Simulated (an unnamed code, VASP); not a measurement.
# The cost of calculations on NaLu

The system is a crystal of composition NaLu. A relaxation of cell and atoms at the r²SCAN level (2 atoms, 6×6×6 k mesh) finished in 5.6 min in VASP, with 1 MPI rank on an Intel Xeon Platinum 8488C (Sapphire Rapids).

Starting cell: 2 atoms, space group Pm-3m, edges of 4.085 Å, angles of 90°, 34.08 Å³ per atom. Relaxation of cell and atoms, computed with VASP 6.6.1. Settings: plane waves to 600 eV with PAW (Lu, Na_pv); a 6×6×6 k mesh; no spin polarisation. r²SCAN took 5.6 min with 1 MPI rank on an Intel Xeon Platinum 8488C (Sapphire Rapids). Result: relaxed volume 30.70 Å³/atom, no gap.

The time of r²SCAN includes a first step with PBE, which took 18 s.

Starting cell: 2 atoms, space group Pm-3m, edges of 3.584 Å, angles of 90°, 23.02 Å³ per atom. Relaxation of cell and atoms, computed with the unnamed code. Settings: plane waves to 420 eV with PAW; a 6×6×6 k mesh; no spin polarisation; PBE. Result: relaxed volume 30.25 Å³/atom, no gap.

Each step of the r²SCAN run was launched with `mpirun -np 1 vasp_std > vasp.out`.

Times are wall-clock times, each measured once on a host shared with other jobs, which makes it rough. The results hold for the settings shown, and need not be converged.
